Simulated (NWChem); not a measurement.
# CH4NOSi: results and run times by method

CH4NOSi (SMILES NC(=O)[SiH2]) has 8 atoms, and is taken here as neutral and with spin multiplicity 2. A run at the PBE0/pcseg-1 level (80 basis functions) finished in 81 s in NWChem, on 1 thread of an Intel Xeon Platinum 8488C (Sapphire Rapids). Every run below took under five minutes.

Neighbour distances include: Si–C 1.87 Å, C–O 1.22 Å, C–N 1.36 Å, Si–H 1.44 to 1.46 Å. Single points with forces, run with NWChem 7.3.0. Settings: unrestricted.
- HF (3-21G, 48 functions): 6.9 s on 1 thread of an Intel Xeon Platinum 8375C (Ice Lake); energy −455.91751 hartree
- B3LYP (6-31G*; Cartesian functions): 75 s on 1 thread of an Intel Xeon Platinum 8375C (Ice Lake); energy −459.92556 hartree
- PBE0 (pcseg-1, 80 functions): 81 s on 1 thread of an Intel Xeon Platinum 8488C (Sapphire Rapids); energy −459.57447 hartree, dipole 3.63 D

No ratio to HF/3-21G is drawn for B3LYP/6-31G* or PBE0/pcseg-1, since the runs differ in hardware or settings.

The PBE0/pcseg-1 run was launched with `nwchem ch4nosi.nw > ch4nosi.out`.

Each time is the wall time of a single run on a host shared with other jobs, which makes it rough. Results belong to these settings; their convergence is not shown here.
